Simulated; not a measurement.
# Timings for GaNH2Br: B97 and ωB97M-V

GaNH2Br has 5 atoms, and is taken here with a charge of +1 and with spin multiplicity 1. A run at the ωB97M-V/pcseg-2 level (144 basis functions) took 6.0 s, on 4 threads of an Arm Neoverse V1. Every run below took under ten seconds.

Neighbour distances: Ga–Br 2.32 Å, Ga–N 1.83 Å, N–H 1.01 Å. Single point, run with an electronic-structure code. Settings: pcseg-2 (144 functions). ωB97M-V took 6.0 s on 4 threads of an Arm Neoverse V1. Result: energy −4554.49698 hartree.

Another geometry was used too. Neighbour distances: Ga–Br 2.34 Å, Ga–N 1.78 Å, N–H 0.99 to 1.03 Å. The geometry need not be a minimum. Single point, run with an electronic-structure code. Settings: def2-mTZVP (97 functions). B97 took 2.1 s on 4 threads of an Arm Neoverse V1. Result: energy −4554.47761 hartree.

The ωB97M-V/pcseg-2 run was launched with `dft run in.yaml --threads 4 --pin off --events-out ev --progress --plain --max-ram 10444MiB`.

Each time is the wall time of a single run on a shared host, where other jobs can slow it. The times of the program are those of a development build of December 2026. Unless noted, its times include a search for a lower state from other starts. The results hold for the settings shown, and need not be converged.
